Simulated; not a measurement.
# How long does CCSD(T) take for Mo3?

Mo3 has 3 atoms, and is taken here with a charge of +1 and with spin multiplicity 4, which need not be its ground state. A run at the CCSD(T)/def2-TZVP level (120 basis functions) took 52 s, on 4 threads of an Arm Neoverse V1, building on an earlier run. Every run below took under a minute.

Neighbour distances: Mo–Mo 2.07 to 2.61 Å. Single points, computed with an electronic-structure code. Settings: def2-TZVP (120 functions); unrestricted; no search from other starts; core potential; started from an earlier run. Hardware for each run: 4 threads of an Arm Neoverse V1.

| Method | Energy (hartree) | Correlation energy (hartree) | Wall time | Notes |
| --- | --- | --- | --- | --- |
| BLYP-D4 | −204.24367 | – | 3.7 s |  |
| PBE-D4 | −204.38334 | – | 3.0 s |  |
| r²SCAN-D4 | −204.37496 | – | 6.5 s |  |
| BHLYP-D4 | −203.87539 | – | 10 s |  |
| HSE06-D4 | −204.22109 | – | 5.5 s |  |
| ωB97X-V | −204.05128 | – | 34 s |  |
| B2PLYP | −203.92133 | – | 10 s | no frozen orbitals |
| RPA@PBE | −203.83702 | −1.78457 | 4.2 s | no frozen orbitals |
| CCSD(T) | −203.43627 | −1.13128 | 52 s | no frozen orbitals |

No ratio to PBE-D4 is drawn for the higher levels, because of different settings or a start from an earlier run. ⟨S²⟩ of the unrestricted determinant reaches 8.17, against 3.75 for a pure spin state. The T1 diagnostic reaches 0.098, so coupled cluster is less dependable here than usual.

The CCSD(T) run was launched with `dft run in.yaml --threads 4 --pin off --events-out ev --progress --plain --max-ram 3916MiB`.

Times are wall-clock times, each measured once on a shared host, where other jobs can slow it. The program was a development build of December 2026, and later builds may differ in speed. The results hold for the settings shown, and need not be converged.
